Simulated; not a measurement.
# What PBE and PBE0 cost for AuH2

AuH2 has 3 atoms, and is taken here with a charge of −1 and with spin multiplicity 3, which need not be its ground state. A run at the PBE0-D4/def2-TZVPD level (61 basis functions) needed 0.55 s, on 4 threads of an Arm Neoverse V1. Every run below took under ten seconds.

Neighbour distances: Au–H 1.61 Å. Single points, computed with an electronic-structure code. Settings: def2-TZVPD (61 functions); unrestricted; no search from other starts; core potential. Each run used 4 threads of an Arm Neoverse V1.
- PBE-D4 (started from an earlier run): 0.55 s; energy −136.90805 hartree
- r²SCAN-D4 (started from an earlier run): 1.4 s; energy −136.92997 hartree
- PBE0-D4: 0.55 s; energy −136.85674 hartree

No ratio to PBE-D4 is drawn for r²SCAN-D4 or PBE0-D4, because of different settings or a start from an earlier run. The highest filled level lies above zero in at least one run, where the extra charge is then held only by the finite basis.

The PBE0-D4 run was launched with `dft run in.yaml --threads 4 --pin off --events-out ev --progress --plain --max-ram 3916MiB`.

Times are wall-clock times, each measured once on a host shared with other jobs, which makes it rough. The program was a development build of December 2026, and later builds may differ in speed. Results belong to these settings; their convergence is not shown here.
